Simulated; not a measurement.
Zn48O47F at 2 levels of theory: results, times and hardware

The system is a supercell of composition Zn48O47F with a charge of +1 per cell. A run at the HSE06 level (96 atoms, 1×1×1 shifted k mesh) took 54 s, on one NVIDIA GB300 GPU and 8 threads of an Arm Neoverse V2. Every run below took under a minute.

Cell: 96 atoms, edges of 9.690, 11.189 and 10.429 Å, angles of 90°, 11.78 Å³ per atom. Single point with forces, populations and analysis of states, computed with an electronic-structure code. Settings: plane waves to 420 eV with PAW; a 1×1×1 shifted k mesh; no spin polarisation; symmetry off. HSE06 took 54 s on one NVIDIA GB300 GPU and 8 threads of an Arm Neoverse V2. Result: gap 3.45 eV, largest force 0.064 eV/Å.

Starting cell: 96 atoms, edges of 9.690, 11.189 and 10.429 Å, angles of 90°, 11.78 Å³ per atom. Its atoms' positions may differ from those above. Relaxation of the atoms, computed with an electronic-structure code. Further output: populations. Settings: plane waves to 420 eV with PAW; a 1×1×1 shifted k mesh; no spin polarisation; symmetry off. PBEsol took 8.5 s on one NVIDIA GB300 GPU and 8 threads of an Arm Neoverse V2. Result: gap 1.72 eV.

The HSE06 run was launched with:
    dft run in.yaml --threads 8 --pin off --max-ram 118750MiB --runs-dir r --events-out ev --progress --plain --backend cuda --devices 0,

Each time is the wall time of a single run on a shared host, where other jobs can slow it. Other jobs may have used the GPU too. The times of the program are those of a development build of December 2026. Gaps lie between the cell's highest filled and lowest empty level on the k mesh. Results belong to these settings; their convergence is not shown here.
